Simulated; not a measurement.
# Timings for GaAl4B3As8: PBE and r²SCAN

The system is a crystal of composition GaAl4B3As8. A relaxation of cell and atoms at the r²SCAN level (16 atoms, 6×6×6 k mesh) took 6.4 min, on 2 threads of an Intel Xeon 6975P-C (Granite Rapids).

Starting cell: 16 atoms, space group R3m, edges of 7.645 Å, angles of 59.2°, 19.36 Å³ per atom. Relaxation of cell and atoms, computed with an electronic-structure code. Settings: plane waves to 500 eV with PAW; a 6×6×6 k mesh; no spin polarisation. r²SCAN took 6.4 min on 2 threads of an Intel Xeon 6975P-C (Granite Rapids). Result: relaxed volume 19.41 Å³/atom, gap 0.63 eV.

Starting cell: 16 atoms, space group R3m, edges of 7.708 Å, angles of 59.1°, 19.82 Å³ per atom. Relaxation of cell and atoms, computed with an electronic-structure code. Settings: plane waves to 420 eV with PAW; a 6×6×6 k mesh; no spin polarisation. PBE took 6.7 min on 2 threads of an Intel Xeon Platinum 8259CL (Cascade Lake). Result: relaxed volume 19.86 Å³/atom, gap 0.29 eV.

The r²SCAN run was launched with `dft run input.yaml --threads 2 --pin off --max-ram 5120MiB --backend cpu --events-out ev --progress --plain --runs-dir out`.

Times are wall-clock times, each measured once on a host shared with other jobs, which makes it rough. The times of the program are those of a development build of December 2026. Gaps are read on the k mesh, which can miss the band edges. Results belong to these settings; their convergence is not shown here.
